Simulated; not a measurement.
# How long does CCSD(T) take for C4H3ClO2?

C4H3ClO2 (SMILES Oc1coc(Cl)c1) has 10 atoms, and is taken here as neutral and with spin multiplicity 1. A run at the CCSD(T)/def2-SVP level (117 basis functions) took 23 s, on 2 threads of an Arm Neoverse V2.

Neighbour distances include: C–Cl 1.71 Å, C–O 1.35 to 1.38 Å, C–C 1.38 to 1.44 Å, O–H 0.97 Å. Single points, computed with an electronic-structure code. Each one ran with 2 threads of an Arm Neoverse V2.
- MP2 (def2-TZVPP, 270 functions; 11 frozen orbitals): 11 s; energy −763.80498 hartree, correlation energy −1.28559 hartree
- CCSD(T) (def2-SVP, 117 functions; 11 frozen orbitals): 23 s; energy −763.09613 hartree, correlation energy −1.09042 hartree

No ratio is drawn from the two times, since the runs differ in settings.

Another geometry was used too. Neighbour distances include: C–Cl 1.70 Å, C–O 1.34 to 1.36 Å, C–C 1.36 to 1.42 Å, O–H 0.96 Å. Single point, computed with an electronic-structure code. Settings: def2-SVP (117 functions); no search from other starts. r²SCAN-D4 took 2.7 s on 2 threads of an Arm Neoverse V2. Result: energy −764.27580 hartree, HOMO–LUMO gap 4.71 eV.

The CCSD(T)/def2-SVP run was launched with `dft run input.yaml --threads 2 --pin off --max-ram 5220MiB --events-out events.jsonl --progress --plain --runs-dir runs`.

Times are wall-clock times, each measured once on a host shared with other jobs, which makes it rough. The times of the program are those of a development build of December 2026. Unless noted, its times include a search for a lower state from other starts. Results belong to these settings; their convergence is not shown here.
